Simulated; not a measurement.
# How long does r²SCAN take for C4H9NO?

C4H9NO (SMILES CN=CCCO) has 15 atoms, and is taken here as neutral and with spin multiplicity 1. A run at the r²SCAN-D4/def2-SVP level (129 basis functions) finished in 0.86 s, on 4 threads of an Intel Xeon Platinum 8488C (Sapphire Rapids). Every run below took under ten seconds.

Neighbour distances include: C–O 1.40 Å, C–N 1.26 to 1.43 Å, C–C 1.49 to 1.53 Å, O–H 0.97 Å. Single points, computed with an electronic-structure code. Each run used 4 threads of an Intel Xeon Platinum 8488C (Sapphire Rapids).

| Method | Basis | Energy (hartree) | Wall time | Notes |
| --- | --- | --- | --- | --- |
| r²SCAN-D4 | def2-SVP (129 functions) | −287.40920 | 0.86 s | no search from other starts |
| HF | STO-3G (39 functions) | −282.40048 | 0.14 s |  |

No ratio is drawn from the two times, since the runs differ in settings.

The r²SCAN-D4/def2-SVP run was launched with `dft run input.yaml --threads 4 --pin off --max-ram 8700MiB --events-out events.jsonl --progress --plain --runs-dir runs`.

Each time is the wall time of a single run on a host shared with other jobs, which makes it rough. The times of the program are those of a development build of December 2026. Unless noted, its times include a search for a lower state from other starts. The results hold for the settings shown, and need not be converged.
